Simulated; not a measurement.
# GeSiNH8 at 3 levels of theory: results, times and hardware

GeSiNH8 (SMILES [NH3+][SiH2][GeH3]) has 11 atoms, and is taken here with a charge of +1 and with spin multiplicity 1. A run at the CCSD(T)/def2-TZVP level (164 basis functions) took 77 s, on 2 threads of an Intel Xeon at 2.5 GHz (Skylake/Cascade Lake).

Neighbour distances include: Ge–Si 2.36 Å, Si–N 1.97 Å, Ge–H 1.48 to 1.49 Å, Si–H 1.46 Å. Single points, run with an electronic-structure code. Each run used 2 threads of an Intel Xeon at 2.5 GHz (Skylake/Cascade Lake).

| Method | Basis | Energy (hartree) | Wall time | Notes |
| --- | --- | --- | --- | --- |
| r²SCAN-D4 | def2-SVP (104 functions) | −2425.35956 | 9.8 s | no search from other starts |
| HF | STO-3G (40 functions) | −2395.66926 | 2.6 s |  |

No ratio is drawn from the two times, since the runs differ in settings. A busy host probably lengthened the runs of r²SCAN-D4/def2-SVP and HF/STO-3G.

Another geometry was used too. Neighbour distances include: Ge–Si 2.39 Å, Si–N 1.93 Å, Ge–H 1.53 Å, Si–H 1.49 Å. Single point, run with an electronic-structure code. Settings: def2-TZVP (164 functions). CCSD(T) (15 frozen orbitals) took 77 s on 2 threads of an Intel Xeon at 2.5 GHz (Skylake/Cascade Lake). Result: energy −2423.88278 hartree, correlation energy −0.64935 hartree.

The CCSD(T)/def2-TZVP run was launched with `dft run input.yaml --threads 2 --pin off --max-ram 4350MiB --events-out events.jsonl --progress --plain --runs-dir runs`.

Each time is the wall time of a single run on a shared host, where other jobs can slow it. The times of the program are those of a development build of December 2026. Unless noted, its times include a search for a lower state from other starts. Results belong to these settings; their convergence is not shown here.
